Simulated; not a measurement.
# Ta8O20Cl at 3 levels of theory: results, times and hardware

The system is a supercell of composition Ta8O20Cl with a charge of +1 per cell. A run at the HSE06 level (29 atoms, 1×1×1 shifted k mesh) took 29 s, on 8 threads of an AMD EPYC 7R13 (Zen 3), building on an earlier run.

Cell: 29 atoms, edges of 12.505, 6.727 and 13.272 Å, angles of 68.6°, 30.1° and 81.3°, 16.82 Å³ per atom. Single points with forces, computed with an electronic-structure code. Settings: a 1×1×1 shifted k mesh; no spin polarisation. Each run used 8 threads of an AMD EPYC 7R13 (Zen 3).
- PBEsol (plane waves to 550 eV with PAW (an earlier set)): 5.1 s; gap 2.42 eV, largest force 0.020 eV/Å
- r²SCAN (plane waves to 500 eV with PAW (an earlier set)): 6.0 s; gap 2.81 eV, largest force 0.267 eV/Å
- HSE06 (plane waves to 420 eV with PAW (an earlier set); started from an earlier run; also populations and analysis of states): 29 s; gap 4.17 eV, largest force 0.720 eV/Å

No ratio to PBEsol is drawn for r²SCAN or HSE06, since the runs differ in settings.

The HSE06 run was launched with `dft run input.yaml --threads 8 --pin off --max-ram 19783MiB --backend cpu --events-out ev --progress --plain --runs-dir out`.

Each time is the wall time of a single run on a shared host, where other jobs can slow it. The program was a development build of December 2026, and later builds may differ in speed. Gaps lie between the cell's highest filled and lowest empty level on the k mesh. The 1×1×1 mesh is coarse, and a denser one would cost more. The results hold for the settings shown, and need not be converged.
